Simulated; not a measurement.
# Timings for GaAl: PBE, full CI and more

GaAl has 2 atoms, and is taken here with a charge of +1 and with spin multiplicity 2. A run at the full CI/aug-cc-pVDZ level (63 basis functions) finished in 52 s, on 1 thread of an Arm Neoverse V2. Every run below took under a minute.

No bond of normal length joins Al and Ga, which come within 3.24 Å. Single points, run with an electronic-structure code. Settings: aug-cc-pVDZ (63 functions). Hardware for each run: 1 thread of an Arm Neoverse V2.

| Method | Energy (hartree) | Correlation energy (hartree) | Wall time | Notes |
| --- | --- | --- | --- | --- |
| LDA | −2162.88059 | – | 2.2 s | unrestricted |
| PBE | −2166.54630 | – | 4.6 s | unrestricted |
| B97M-V | −2166.53782 | – | 24 s | unrestricted |
| r²SCAN | −2166.91811 | – | 14 s | unrestricted; also forces |
| HF | −2164.90516 | – | 2.2 s | unrestricted |
| B3LYP | −2167.04862 | – | 7.0 s | unrestricted |
| PBE0 | −2166.60464 | – | 3.5 s | unrestricted; also forces |
| ωB97M-V | −2166.86227 | – | 15 s | unrestricted; also forces |
| B2PLYP | −2166.44552 | – | 4.5 s | 19 frozen orbitals; unrestricted |
| RPA@PBE | −2165.04096 | −0.15649 | 8.0 s | 19 frozen orbitals; unrestricted |
| CCSD(T) | −2164.99323 | −0.08807 | 10 s | 19 frozen orbitals; unrestricted; also forces |
| CCSDT(Q) | −2164.99392 | −0.08877 | 17 s | 19 frozen orbitals; unrestricted |
| full CI | −2164.99388 | – | 52 s | 19 frozen orbitals; restricted open-shell |

No ratio to PBE is drawn for the higher levels, because of different settings or searches for a lower state. CCSDT(Q) lies 0.69 millihartree below CCSD(T).

The full CI run was launched with `dft run in.yaml --threads 1 --pin off --events-out ev --progress --plain --max-ram 2393MiB`.

Times are wall-clock times, each measured once on a host shared with other jobs, which makes it rough. The times of the program are those of a development build of December 2026. Unless noted, its times include a search for a lower state from other starts. Results belong to these settings; their convergence is not shown here.
